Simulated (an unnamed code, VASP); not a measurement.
Timings for RaB2: PBE, HSE06 and more

The system is a crystal of composition RaB2. A run at the HSE06 level (3 atoms, 6×6×4 k mesh) needed 23 min in VASP, with 1 MPI rank on an Intel Xeon.

Cell: 3 atoms, space group P6/mmm, edges of 3.749, 3.749 and 5.398 Å, angles of 90°, 90° and 120°, 21.90 Å³ per atom. Single points with forces and stress, computed with VASP 6.6.1. Settings: no spin polarisation. Hardware for each run: 1 MPI rank on an Intel Xeon.

Method  Basis                   k mesh   Gap (eV)  Pressure (GPa)  Wall time
PBE     PAW (B, Ra_sv), 500 eV  10×10×6  none      −12.8           43 s
r²SCAN  PAW (B, Ra_sv), 550 eV  10×10×6  none      −13.0           3.1 min
HSE06   PAW (B, Ra_sv), 420 eV  6×6×4    none      −14.1           23 min

No ratio to PBE is drawn for r²SCAN or HSE06, since the runs differ in settings. The times of r²SCAN and HSE06 include a first step with PBE, which took 38 s and 14 s.

Starting cell: 3 atoms, space group P6/mmm, edges of 4.497, 4.497 and 4.870 Å, angles of 90°, 90° and 120°, 28.43 Å³ per atom. Relaxations at fixed volume, computed with the unnamed code. Settings: plane waves to 600 eV with PAW; a 6×6×4 k mesh; no spin polarisation.

Method  Gap (eV)
PBE     none
r²SCAN  none

Each step of the HSE06 run was launched with:
    mpirun -np 1 vasp_std > vasp.out

Each time is the wall time of a single run on a host shared with other jobs, which makes it rough. The unnamed code was a development build of December 2026. Results belong to these settings; their convergence is not shown here.
